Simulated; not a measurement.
# MoCu34 at 3 levels of theory: results, times and hardware

The system is a supercell of composition MoCu34. A run at the r²SCAN level (35 atoms, 3×3×2 k mesh) finished in 15 s, on one NVIDIA H100 GPU and 2 threads of an AMD EPYC 7R13 (Zen 3).

Cell: 35 atoms, edges of 7.701, 7.701 and 10.268 Å, angles of 60°, 12.30 Å³ per atom. Single points with forces, run with an electronic-structure code. Settings: a 3×3×2 k mesh; no spin polarisation. Each one ran with one NVIDIA H100 GPU and 2 threads of an AMD EPYC 7R13 (Zen 3).

| Method | Basis | Gap (eV) | Largest force (eV/Å) | Wall time |
| --- | --- | --- | --- | --- |
| LDA | PAW (an earlier set), 420 eV | none | 0.066 | 7.3 s |
| PBEsol | PAW (an earlier set), 420 eV | none | 0.040 | 14 s |
| r²SCAN | PAW (an earlier set), 500 eV | none | 0.047 | 15 s |

No ratio to LDA is drawn for r²SCAN, since the runs differ in settings.

Times are wall-clock times, each measured once on a host shared with other jobs, which makes it rough. Other jobs may have used the GPU too. The program was a development build of December 2026, and later builds may differ in speed. Results belong to these settings; their convergence is not shown here.
